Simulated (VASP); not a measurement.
AlH2 at 2 levels of theory: results, times and hardware

The system is a crystal of composition AlH2. A run at the r²SCAN level (15 atoms, 6×6×6 k mesh) finished in 6.1 min in VASP, with 1 MPI rank on an Intel Xeon Platinum 8481C (Sapphire Rapids). Every run below took under ten minutes.

Cell: 15 atoms, space group R32, edges of 5.294 Å, angles of 94.4°, 9.80 Å³ per atom. Single points with forces and stress, computed with VASP 6.6.1. Settings: a 6×6×6 k mesh; no spin polarisation.

Method  Basis                Gap (eV)  Pressure (GPa)  Largest force (eV/Å)  Wall time  Hardware                                                 Notes
PBE     PAW (Al, H), 500 eV  none      −0.2            0.006                 50 s       1 MPI rank, Intel Xeon 6975P-C (Granite Rapids)
r²SCAN  PAW (Al, H), 550 eV  none      −1.9            0.126                 6.1 min    1 MPI rank, Intel Xeon Platinum 8481C (Sapphire Rapids)  also fields on a grid

No cost ratio is given, since the runs differ in hardware and settings. The time of r²SCAN includes a first step with PBE, which took 88 s.

Each step of the r²SCAN run was launched with:
    mpirun -np 1 vasp_std > vasp.out

Times are wall-clock times, each measured once on a shared host, where other jobs can slow it. Results belong to these settings; their convergence is not shown here.
